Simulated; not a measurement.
# Ba3Al2Ge2: results and run times by method

The system is a crystal of composition Ba3Al2Ge2. A run at the r²SCAN level (7 atoms, 4×4×4 k mesh) took 26 s, on 1 thread of an Arm Neoverse V2. Every run below took under five minutes.

Starting cell: 7 atoms, space group Immm, edges of 5.022, 4.411 and 10.454 Å, angles of 77.8°, 103.9° and 90°, 31.34 Å³ per atom. Relaxation of cell and atoms, computed with an electronic-structure code. Further output: DOS, Bader charges, populations and fields on a grid. Settings: plane waves to 420 eV with PAW; a 4×4×4 k mesh; no spin polarisation; started from an earlier run. PBE took 68 s on 2 threads of an Arm Neoverse V1. Result: relaxed volume 32.24 Å³/atom, no gap.

Another cell: 7 atoms, space group Immm, edges of 5.046, 4.432 and 10.505 Å, angles of 77.8°, 103.9° and 90°, 31.80 Å³ per atom. Single point with forces and stress, computed with an electronic-structure code. Settings: plane waves to 500 eV with PAW; a 4×4×4 k mesh; no spin polarisation. r²SCAN took 26 s on 1 thread of an Arm Neoverse V2. Result: no gap, pressure 0.4 GPa, largest force 0.841 eV/Å.

The forces show that the atoms are well away from equilibrium.

The r²SCAN run was launched with `dft run input.yaml --threads 1 --pin off --max-ram 2560MiB --backend cpu --events-out ev --progress --plain --runs-dir out`.

Times are wall-clock times, each measured once on a host shared with other jobs, which makes it rough. The program was a development build of December 2026, and later builds may differ in speed. Results belong to these settings; their convergence is not shown here.
